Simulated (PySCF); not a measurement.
# Timings for C3H12Ge2Si: KT3 and PBE0

C3H12Ge2Si (SMILES C=[CH][GeH2][GeH]([CH3])[SiH3]) has 18 atoms, and is taken here as neutral and with spin multiplicity 1. An NMR calculation at the PBE0/pcSseg-1 level (217 basis functions) needed 40 s in PySCF, on 1 thread of an Arm Neoverse V1. Every run below took under a minute.

Neighbour distances include: Ge–Ge 2.43 Å, Ge–Si 2.38 Å, Ge–C 1.94 to 1.96 Å, C–C 1.34 Å. NMR calculations, run with PySCF 2.14.0 (with in-house routines). Settings: pcSseg-1 (217 functions); density fitting. Hardware for each run: 1 thread of an Arm Neoverse V1.
- KT3: 53 s; mean C shielding 97.3 ppm, mean H shielding 27.83 ppm, HOMO–LUMO gap 5.02 eV
- PBE0 (continuum solvent, tetrahydrofuran): 40 s; mean C shielding 91.3 ppm, mean H shielding 27.62 ppm, HOMO–LUMO gap 6.89 eV

No cost ratio is given, since the runs differ in settings.

Times are wall-clock times, each measured once on a shared host, where other jobs can slow it. Results belong to these settings; their convergence is not shown here.
